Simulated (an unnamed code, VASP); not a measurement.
What BLYP cost for YOs

The system is a crystal of composition YOs.

Cell: 2 atoms, space group Pm-3m, edges of 3.415 Å, angles of 90°, 19.92 Å³ per atom. Single points with forces and stress, computed with the unnamed code. Settings: no spin polarisation.

Method  Basis        k mesh    Gap (eV)  Pressure (GPa)  Wall time  Hardware                    Notes
BLYP    PAW, 420 eV  8×8×8     none      6.3             1.7 s      2 threads, Arm Neoverse V1  also bands on a path
RPBE    PAW, 420 eV  8×8×8     none      3.0             1.6 s      2 threads, Arm Neoverse V1  also bands on a path
r²SCAN  PAW, 500 eV  8×8×8     none      −1.4            3.7 s      2 threads, Arm Neoverse V1  also bands on a path
r²SCAN  PAW, 500 eV  14×14×14  none      −1.6            11 s       1 thread, Arm Neoverse V2

No ratio to BLYP is drawn for r²SCAN (8×8×8 mesh) or r²SCAN (14×14×14 mesh), since the runs differ in hardware or settings.

Another cell: 2 atoms, space group Pm-3m, edges of 3.617 Å, angles of 90°, 23.66 Å³ per atom. Single point with populations, run with VASP 6.6.1. Settings: plane waves to 520 eV with PAW (Os, Y_sv); a 5×5×5 k mesh; spin-polarised. HSE06 result: no gap, pressure −17.5 GPa.

HSE06 includes a first step with PBE.

Each step of the HSE06 run was launched with:
    mpirun -np 1 vasp_std > vasp.out

Times are wall-clock times, each measured once on a shared host, where other jobs can slow it. The unnamed code was a development build of December 2026, and later builds may differ in speed. Results belong to these settings; their convergence is not shown here.
